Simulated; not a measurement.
Ga34PN36 at 3 levels of theory: results, times and hardware

The system is a supercell of composition Ga34PN36 with a charge of −1 per cell. A run at the HSE06 level (71 atoms, 1×1×1 shifted k mesh) took 39 s, on one NVIDIA H100 GPU and 4 threads of an AMD EPYC 7R13 (Zen 3), building on an earlier run. Every run below took under five minutes.

Cell: 71 atoms, edges of 9.656, 9.656 and 10.487 Å, angles of 90°, 90° and 120°, 11.93 Å³ per atom. Single points with forces, computed with an electronic-structure code. Settings: no spin polarisation. Each one ran with one NVIDIA H100 GPU and 4 threads of an AMD EPYC 7R13 (Zen 3).

Method  Basis                         k mesh         Gap (eV)  Largest force (eV/Å)  Wall time  Notes
PBE     PAW (an earlier set), 420 eV  2×2×2 shifted  1.61      0.101                 59 s       started from an earlier run; also populations and analysis of states
r²SCAN  PAW (an earlier set), 500 eV  2×2×2 shifted  1.97      0.380                 28 s
HSE06   PAW (an earlier set), 420 eV  1×1×1 shifted  3.47      0.380                 39 s       started from an earlier run; also populations and analysis of states

No ratio to PBE is drawn for r²SCAN or HSE06, since the runs differ in settings.

Times are wall-clock times, each measured once on a shared host, where other jobs can slow it. Other jobs may have used the GPU too. The times of the program are those of a development build of December 2026. Gaps lie between the cell's highest filled and lowest empty level on the k mesh. The 1×1×1 mesh is coarse, and a denser one would cost more. The results hold for the settings shown, and need not be converged.
